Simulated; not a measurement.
# C2FO2: results and run times by method

C2FO2 (SMILES [F].[O][C][C][O]) has 5 atoms, and is taken here as neutral and with spin multiplicity 2. A run at the r²SCAN-D4/def2-SVP level (70 basis functions) took 8.1 s, on 1 thread of an AMD EPYC (Zen 3).

Neighbour distances: C–O 1.17 to 1.18 Å, C–C 1.29 Å. No bond of normal length joins C2O2 and F, which come within 1.77 Å. Single points, computed with an electronic-structure code. Settings: unrestricted. Each one ran with 1 thread of an AMD EPYC (Zen 3).
- r²SCAN-D4 (def2-SVP, 70 functions; no search from other starts): 8.1 s; energy −325.89533 hartree
- HF (STO-3G, 25 functions): 10 s; energy −320.33083 hartree

No cost ratio is given, since the runs differ in settings. ⟨S²⟩ of the unrestricted determinant reaches 1.78, against 0.75 for a pure spin state. A busy host probably lengthened the run of HF/STO-3G.

The r²SCAN-D4/def2-SVP run was launched with `dft run input.yaml --threads 1 --pin off --max-ram 2610MiB --events-out events.jsonl --progress --plain --runs-dir runs`.

Each time is the wall time of a single run on a host shared with other jobs, which makes it rough. The program was a development build of December 2026, and later builds may differ in speed. Unless noted, its times include a search for a lower state from other starts. The results hold for the settings shown, and need not be converged.
